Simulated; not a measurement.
# LiSiH3Te: results and run times by method

LiSiH3Te has 6 atoms, and is taken here as neutral and with spin multiplicity 1. A run at the CCSD(T)/def2-TZVPP level (153 basis functions) took 31 s, on 2 threads of an Arm Neoverse V1.

Neighbour distances include: Si–Te 2.67 Å, Li–Te 2.69 Å, Li–Si 2.41 Å, Te–H 1.66 Å. Single points, run with an electronic-structure code. Settings: def2-TZVPP (153 functions); core potential. Each one ran with 2 threads of an Arm Neoverse V1.
- PBE-D4: 1.6 s; energy −566.68584 hartree
- r²SCAN-D4: 3.8 s; energy −566.93755 hartree
- B3LYP-D4: 2.6 s; energy −566.99453 hartree
- PBE0-D4: 2.4 s; energy −566.73779 hartree, HOMO–LUMO gap 4.32 eV
- ωB97M-V: 9.5 s; energy −566.79664 hartree
- CCSD(T) (9 frozen orbitals): 31 s; energy −565.81685 hartree, correlation energy −0.66430 hartree

At the same numerical settings on the same kind of machine, r²SCAN-D4 took about 2.3 times as long as PBE-D4, ωB97M-V about 5.8 times and CCSD(T) about 19 times.

The CCSD(T) run was launched with `dft run in.yaml --threads 2 --pin off --events-out ev --progress --plain --max-ram 4352MiB`.

Times are wall-clock times, each measured once on a host shared with other jobs, which makes it rough. The program was a development build of December 2026, and later builds may differ in speed. Unless noted, its times include a search for a lower state from other starts. Results belong to these settings; their convergence is not shown here.
